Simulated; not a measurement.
# What PBEsol and HSE06 cost for CrIn31P32

The system is a supercell of composition CrIn31P32 with a charge of +3 per cell. A run at the HSE06 level (64 atoms, 1×1×1 shifted k mesh) took 30 s, on one NVIDIA GB200 GPU and 8 threads of an Arm Neoverse V2. Every run below took under a minute.

Cell: 64 atoms, edges of 11.756 Å, angles of 90°, 25.39 Å³ per atom. Single point with forces, populations and analysis of states, computed with an electronic-structure code. Settings: plane waves to 420 eV with PAW; a 1×1×1 shifted k mesh; no spin polarisation; symmetry off. HSE06 took 30 s on one NVIDIA GB200 GPU and 8 threads of an Arm Neoverse V2. Result: gap 0.72 eV, largest force 0.498 eV/Å.

Starting cell: 64 atoms, edges of 11.756 Å, angles of 90°, 25.39 Å³ per atom. Its atoms' positions may differ from those above. Relaxation of the atoms, run with an electronic-structure code. Further output: populations. Settings: plane waves to 420 eV with PAW; a 1×1×1 shifted k mesh; no spin polarisation; symmetry off. PBEsol took 4.8 s on one NVIDIA GB200 GPU and 8 threads of an Arm Neoverse V2. Result: gap 0.36 eV.

The HSE06 run was launched with `dft run in.yaml --threads 8 --pin off --max-ram 118750MiB --runs-dir r --events-out ev --progress --plain --backend cuda --devices 0, --max-vram 170GiB`.

Each time is the wall time of a single run on a host shared with other jobs, which makes it rough. Other jobs may have used the GPU too. The times of the program are those of a development build of December 2026. Gaps lie between the cell's highest filled and lowest empty level on the k mesh. Results belong to these settings; their convergence is not shown here.
